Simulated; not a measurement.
# Timings for BSiNH8O: r²SCAN and B3LYP

BSiNH8O has 12 atoms, and is taken here as neutral and with spin multiplicity 1. A geometry optimisation at the B3LYP/6-31G* level (80 basis functions) needed 2.9 min, on 1 thread of an AMD EPYC 7R43 (Zen 3). Every run below took under five minutes.

Neighbour distances at the start include: Si–N 1.75 Å, B–O 1.36 Å, Si–H 1.49 to 1.50 Å, O–H 0.97 Å. No bond of normal length joins BH3O and SiNH5, which come within 1.87 Å. Geometry optimisation, computed with an electronic-structure code. Settings: 6-31G* (80 functions). B3LYP took 2.9 min on 1 thread of an AMD EPYC 7R43 (Zen 3). Result: energy −449.18081 hartree, dipole 3.76 D.

Neighbour distances at the start include: Si–N 1.73 Å, B–O 1.39 Å, Si–H 1.50 Å, O–H 0.97 Å. No bond of normal length joins BH3O and SiNH5, which come within 2.21 Å. Geometry optimisation, run with an electronic-structure code. Settings: def2-SVP (100 functions). r²SCAN took 27 s on 4 threads of an Arm Neoverse V2. Result: energy −448.84908 hartree, dipole 4.20 D.

The B3LYP/6-31G* run was launched with `dft run input.yaml --threads 1 --pin off --max-ram 2048MiB --backend cpu --events-out ev --progress --plain --runs-dir out`.

Times are wall-clock times, each measured once on a host shared with other jobs, which makes it rough. The times of the program are those of a development build of December 2026. Unless noted, its times include a search for a lower state from other starts. The results hold for the settings shown, and need not be converged.
